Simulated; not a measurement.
C9H14N at 7 levels of theory: results, times and hardware

C9H14N (SMILES CCCC[n+]1ccccc1) has 24 atoms, and is taken here with a charge of +1 and with spin multiplicity 1. A run at the RPA@PBE/def2-SVP level (210 basis functions) needed 10 s, on 4 threads of an Arm Neoverse V1, building on an earlier run. Every run below took under a minute.

Neighbour distances: C–N 1.36 to 1.49 Å, C–C 1.39 to 1.53 Å, C–H 1.10 to 1.11 Å. Single points, run with an electronic-structure code. Settings: no search from other starts; started from an earlier run. Each one ran with 4 threads of an Arm Neoverse V1.

Method     Basis                      Energy (hartree)  Correlation energy (hartree)  HOMO–LUMO gap (eV)  Wall time  Notes
PBE-D4     def2-SVP (210 functions)   −405.10430        –                             3.60                3.4 s
r²SCAN-D4  def2-TZVP (394 functions)  −405.81583        –                             4.13                17 s       also forces
HF         6-31G (118 functions)      −403.05087        –                             11.97               1.4 s
B3LYP-D4   6-31G (118 functions)      −405.85361        –                             5.63                2.9 s
PBE0-D4    def2-SVP (210 functions)   −405.15634        –                             5.88                5.5 s
MP2        def2-SVP (210 functions)   −404.29793        −1.37946                      –                   6.0 s      10 frozen orbitals
RPA@PBE    def2-SVP (210 functions)   −405.07403        −2.22624                      –                   10 s       10 frozen orbitals

No ratio to PBE-D4/def2-SVP is drawn for the higher levels, because of different settings or a start from an earlier run.

The RPA@PBE/def2-SVP run was launched with:
    dft run in.yaml --threads 4 --pin off --events-out ev --progress --plain --max-ram 9574MiB

Times are wall-clock times, each measured once on a host shared with other jobs, which makes it rough. The times of the program are those of a development build of December 2026. Results belong to these settings; their convergence is not shown here.
